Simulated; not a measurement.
# CH6BeInN: results and run times by method

CH6BeInN has 10 atoms, and is taken here as neutral and with spin multiplicity 1. A run at the CCSD(T)/def2-SVP level (93 basis functions) took 24 s, on 2 threads of an Intel Xeon at 2.5 GHz (Skylake/Cascade Lake). Every run below took under a minute.

Neighbour distances include: In–N 2.42 Å, Be–In 2.80 Å, C–N 1.47 Å, Be–N 1.66 Å. Single points, run with an electronic-structure code. Settings: core potential. Hardware for each run: 2 threads of an Intel Xeon at 2.5 GHz (Skylake/Cascade Lake).

| Method | Basis | Energy (hartree) | Correlation energy (hartree) | HOMO–LUMO gap (eV) | Dipole (D) | Wall time | Notes |
| --- | --- | --- | --- | --- | --- | --- | --- |
| PBE0 | def2-TZVPD (206 functions) | −301.27198 | – | 4.66 | 3.78 | 14 s | also forces |
| MP2 | def2-TZVPP (215 functions) | −300.48670 | −0.76364 | – | – | 17 s | 6 frozen orbitals |
| CCSD(T) | def2-SVP (93 functions) | −300.09610 | −0.50395 | – | – | 24 s | 6 frozen orbitals |

No ratio to PBE0/def2-TZVPD is drawn for MP2/def2-TZVPP or CCSD(T)/def2-SVP, since the runs differ in settings.

The CCSD(T)/def2-SVP run was launched with `dft run input.yaml --threads 2 --pin off --max-ram 4350MiB --events-out events.jsonl --progress --plain --runs-dir runs`.

Times are wall-clock times, each measured once on a shared host, where other jobs can slow it. The times of the program are those of a development build of December 2026. Unless noted, its times include a search for a lower state from other starts. The results hold for the settings shown, and need not be converged.
